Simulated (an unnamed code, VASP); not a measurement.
# What r²SCAN cost for CH20O12

The system is a disordered cell of composition CH20O12. A relaxation of the atoms at the r²SCAN-D3(BJ) level (33 atoms, 1×1×1 k mesh) needed 8.3 min in the unnamed code, on 1 thread of an Arm Neoverse V1.

Starting cell: 33 atoms, edges of 7.153 Å, angles of 90°, 11.09 Å³ per atom. Relaxation of the atoms, run with the unnamed code. Settings: plane waves to 500 eV with PAW; a 1×1×1 k mesh; no spin polarisation. r²SCAN-D3(BJ) took 8.3 min on 1 thread of an Arm Neoverse V1. Result: gap 5.38 eV.

Cell: 33 atoms, edges of 7.153 Å, angles of 90°, 11.09 Å³ per atom. Its atoms' positions may differ from those above. Single point with forces and stress, run with VASP 6.6.1. Settings: plane waves to 1000 eV with PAW (C_h, H_h, O_h); a 1×1×1 k mesh; no spin polarisation; PBE-D3(BJ). Result: gap 4.83 eV, pressure −0.3 GPa, largest force 0.312 eV/Å.

The r²SCAN-D3(BJ) run was launched with `dft run input.yaml --threads 1 --pin off --max-ram 3072MiB --backend cpu --events-out ev --progress --plain --runs-dir out`.

Times are wall-clock times, each measured once on a host shared with other jobs, which makes it rough. The times of the unnamed code are those of a development build of December 2026. Gaps lie between the cell's highest filled and lowest empty level on the k mesh. The 1×1×1 mesh is coarse, and a denser one would cost more. Results belong to these settings; their convergence is not shown here.
